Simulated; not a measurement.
The cost of calculations on CH2O2

CH2O2 (SMILES O[C]O) has 5 atoms, and is taken here as neutral and with spin multiplicity 1. A geometry optimisation at the MP2/def2-TZVPP level (121 basis functions) took 11 s, on 2 threads of a virtual AMD Turin (Zen 5). Every run below took under five minutes.

Neighbour distances at the start: C–O 1.30 to 1.33 Å, O–H 0.96 to 0.98 Å. Geometry optimisations, computed with an electronic-structure code.

Method     Basis                       Energy (hartree)  Correlation energy (hartree)  Dipole (D)  Wall time  Hardware                              Notes
PBE-D4     def2-TZVPP (121 functions)  −189.57887        –                             2.48        5.4 s      2 threads, virtual AMD Turin (Zen 5)
r²SCAN-D4  def2-TZVPP (121 functions)  −189.68218        –                             2.53        5.8 s      2 threads, virtual AMD Turin (Zen 5)
B3LYP-D4   def2-TZVPP (121 functions)  −189.78440        –                             2.49        4.8 s      2 threads, virtual AMD Turin (Zen 5)
B2PLYP     def2-TZVPP (121 functions)  −189.65053        –                             –           21 s       2 threads, virtual AMD Turin (Zen 5)  3 frozen orbitals
MP2        def2-TZVPP (121 functions)  −189.40456        −0.61778                      –           11 s       2 threads, virtual AMD Turin (Zen 5)  3 frozen orbitals
CCSD(T)    cc-pV(T+d)Z                 −189.43507        −0.65796                      –           3.0 min    4 threads, Arm Neoverse N1            3 frozen orbitals

No ratio to PBE-D4/def2-TZVPP is drawn for the higher levels, because of different hardware or settings or possibly different numbers of steps.

The MP2/def2-TZVPP run was launched with:
    dft run input.yaml --threads 2 --pin off --max-ram 5120MiB --backend cpu --events-out ev --progress --plain --runs-dir out

Each time is the wall time of a single run on a host shared with other jobs, which makes it rough. The program was a development build of December 2026, and later builds may differ in speed. Unless noted, its times include a search for a lower state from other starts. Results belong to these settings; their convergence is not shown here.
